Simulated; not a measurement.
# TlO4Cl: results and run times by method

The system is a crystal of composition TlO4Cl. A run at the HSE06 level (6 atoms, 4×4×4 k mesh) needed 15 min, on 1 thread of an Intel Xeon Platinum 8259CL (Cascade Lake).

Cell: 6 atoms, space group I-42m, edges of 5.531 Å, angles of 117.1°, 117.1° and 95.2°, 20.74 Å³ per atom. Single points, run with an electronic-structure code. Settings: no spin polarisation. Hardware for each run: 1 thread of an Intel Xeon Platinum 8259CL (Cascade Lake).

| Method | Basis | k mesh | Gap (eV) | Pressure (GPa) | Largest force (eV/Å) | Wall time | Notes |
| --- | --- | --- | --- | --- | --- | --- | --- |
| PBE | PAW, 420 eV | 6×6×6 | 4.77 | – | – | 21 s | started from an earlier run; also bands on a path |
| r²SCAN | PAW, 500 eV | 6×6×6 | 5.28 | −2.9 | 0.771 | 20 s | also forces and stress |
| HSE06 | PAW, 420 eV | 4×4×4 | 6.20 | −3.6 | 1.445 | 15 min | also forces, stress, bands on a path, DOS, populations and fields on a grid |

No ratio to PBE is drawn for r²SCAN or HSE06, since the runs differ in settings. The forces show that the atoms are well away from equilibrium.

The HSE06 run was launched with `dft run input.yaml --threads 1 --pin off --max-ram 2560MiB --backend cpu --events-out ev --progress --plain --runs-dir out`.

Times are wall-clock times, each measured once on a host shared with other jobs, which makes it rough. The times of the program are those of a development build of December 2026. Gaps are read on the k mesh, which can miss the band edges. Results belong to these settings; their convergence is not shown here.
